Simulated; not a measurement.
Timings for SiH3ClF: LDA and PBE0

SiH3ClF has 6 atoms, and is taken here as neutral and with spin multiplicity 2. A geometry optimisation at the PBE0/def2-SVP level (65 basis functions) needed 37 s, on 1 thread of an Arm Neoverse V1. Every run below took under a minute.

Neighbour distances at the start: Si–Cl 2.07 Å, Si–H 1.49 Å, F–H 0.92 Å. No bond of normal length joins SiH2Cl and HF, which come within 2.66 Å. Geometry optimisation, computed with an electronic-structure code. Settings: def2-SVP (65 functions); unrestricted. PBE0 took 37 s on 1 thread of an Arm Neoverse V1. Result: energy −850.63377 hartree, dipole 2.67 D.

Neighbour distances at the start: Si–Cl 2.10 Å, Si–H 1.51 Å, F–H 0.96 Å. No bond of normal length joins SiH2Cl and HF, which come within 2.26 Å. Geometry optimisation, computed with an electronic-structure code. Settings: def2-SVP (65 functions); unrestricted. LDA took 34 s on 1 thread of an AMD EPYC 7R43 (Zen 3). Result: energy −847.67554 hartree, dipole 1.81 D.

The PBE0 run was launched with:
    dft run input.yaml --threads 1 --pin off --max-ram 2048MiB --backend cpu --events-out ev --progress --plain --runs-dir out

Times are wall-clock times, each measured once on a shared host, where other jobs can slow it. The times of the program are those of a development build of December 2026. Unless noted, its times include a search for a lower state from other starts. Results belong to these settings; their convergence is not shown here.
